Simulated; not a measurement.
# The cost of calculations on CH10BNSi2

CH10BNSi2 (SMILES BN([SiH3])[SiH2]C) has 15 atoms, and is taken here as neutral and with spin multiplicity 1. A run at the CCSD(T)/def2-TZVPP level (317 basis functions) needed 5.5 s, on one NVIDIA H100 GPU and 2 threads of an AMD EPYC 7R13 (Zen 3). Every run below took under a minute.

Neighbour distances include: Si–N 1.75 to 1.76 Å, Si–C 1.86 Å, B–N 1.41 Å, Si–H 1.48 to 1.49 Å. Single points, computed with an electronic-structure code.

| Method | Basis | Energy (hartree) | Correlation energy (hartree) | HOMO–LUMO gap (eV) | Dipole (D) | Wall time | Hardware | Notes |
| --- | --- | --- | --- | --- | --- | --- | --- | --- |
| LDA | def2-TZVPP (317 functions) | −699.34407 | – | 5.39 | – | 3.0 s | 1 × NVIDIA H100 + 2 threads, AMD EPYC 7R13 (Zen 3) |  |
| revPBE-D4 | def2-TZVPP (317 functions) | −702.71400 | – | 5.60 | – | 3.5 s | 1 × NVIDIA H100 + 2 threads, AMD EPYC 7R13 (Zen 3) |  |
| B97M-V | def2-TZVPP (317 functions) | −702.70472 | – | 6.12 | – | 3.6 s | 1 × NVIDIA H100 + 2 threads, AMD EPYC 7R13 (Zen 3) |  |
| r²SCAN-D4 | def2-TZVPP (317 functions) | −702.71990 | – | 6.14 | 1.18 | 3.9 s | 1 × NVIDIA H100 + 2 threads, AMD EPYC 7R13 (Zen 3) | also forces |
| HSE06-D4 | def2-TZVPP (317 functions) | −702.43219 | – | 6.95 | – | 3.8 s | 1 × NVIDIA H100 + 2 threads, AMD EPYC 7R13 (Zen 3) |  |
| PBE0-D4 | def2-TZVPP (317 functions) | −702.45431 | – | 7.72 | – | 3.0 s | 1 × NVIDIA H100 + 2 threads, AMD EPYC 7R13 (Zen 3) |  |
| r²SCAN0-D4 | def2-TZVPP (317 functions) | −702.70593 | – | 8.11 | – | 3.2 s | 1 × NVIDIA H100 + 2 threads, AMD EPYC 7R13 (Zen 3) |  |
| B2PLYP | def2-TZVPP (317 functions) | −702.49375 | – | – | – | 2.9 s | 1 × NVIDIA H100 + 2 threads, AMD EPYC 7R13 (Zen 3) | 13 frozen orbitals |
| MP2 | def2-QZVPP (611 functions) | −701.66581 | −0.79507 | – | – | 3.6 s | 1 × NVIDIA H100 + 2 threads, AMD EPYC 7R13 (Zen 3) | 13 frozen orbitals |
| RPA@PBE | def2-TZVPP (317 functions) | −702.12403 | −1.34281 | – | – | 3.9 s | 1 × NVIDIA H100 + 2 threads, AMD EPYC 7R13 (Zen 3) | 13 frozen orbitals |
| CCSD(T) | def2-SVP (128 functions) | −701.19322 | −0.69475 | – | – | 13 s | 2 threads, AMD EPYC 7R13 (Zen 3) | 13 frozen orbitals |
| CCSD(T) | def2-TZVPP (317 functions) | −701.68851 | −0.84252 | – | – | 5.5 s | 1 × NVIDIA H100 + 2 threads, AMD EPYC 7R13 (Zen 3) | 13 frozen orbitals |

No ratio to LDA/def2-TZVPP is drawn for the higher levels, because of different hardware or settings or a GPU on a shared host.

The CCSD(T)/def2-TZVPP run was launched with `dft run in.yaml --threads 2 --pin off --events-out ev --progress --plain --max-ram 22528MiB --backend cuda --devices 0, --max-vram 18GiB`.

Times are wall-clock times, each measured once on a host shared with other jobs, which makes it rough. Other jobs may have used the GPU too. The times of the program are those of a development build of December 2026. Unless noted, its times include a search for a lower state from other starts. Results belong to these settings; their convergence is not shown here.
